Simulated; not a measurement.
The cost of calculations on C3H9BN2

C3H9BN2 (SMILES BC(N)C(=C)N) has 15 atoms, and is taken here as neutral and with spin multiplicity 1. A geometry optimisation at the PBE0-D4/def2-SVP level (129 basis functions) took 61 s, on 2 threads of an Intel Xeon Platinum 8581C (Emerald Rapids). Every run below took under five minutes.

Neighbour distances at the start include: C–N 1.44 to 1.50 Å, C–C 1.32 to 1.49 Å, B–C 1.63 Å, N–H 1.05 to 1.08 Å. Geometry optimisations, run with an electronic-structure code.

Method   Basis                     Energy (hartree)  Dipole (D)  Wall time  Hardware
PBE      STO-3G (39 functions)     −250.52311        2.64        96 s       1 thread, Intel Xeon Platinum 8375C (Ice Lake)
PBE0-D4  def2-SVP (129 functions)  −253.57225        3.29        61 s       2 threads, Intel Xeon Platinum 8581C (Emerald Rapids)

No ratio is drawn from the two times, since the runs differ in hardware and settings.

The PBE0-D4/def2-SVP run was launched with:
    dft run input.yaml --threads 2 --pin off --max-ram 3072MiB --backend cpu --events-out ev --progress --plain --runs-dir out

Each time is the wall time of a single run on a host shared with other jobs, which makes it rough. The program was a development build of December 2026, and later builds may differ in speed. Unless noted, its times include a search for a lower state from other starts. The results hold for the settings shown, and need not be converged.
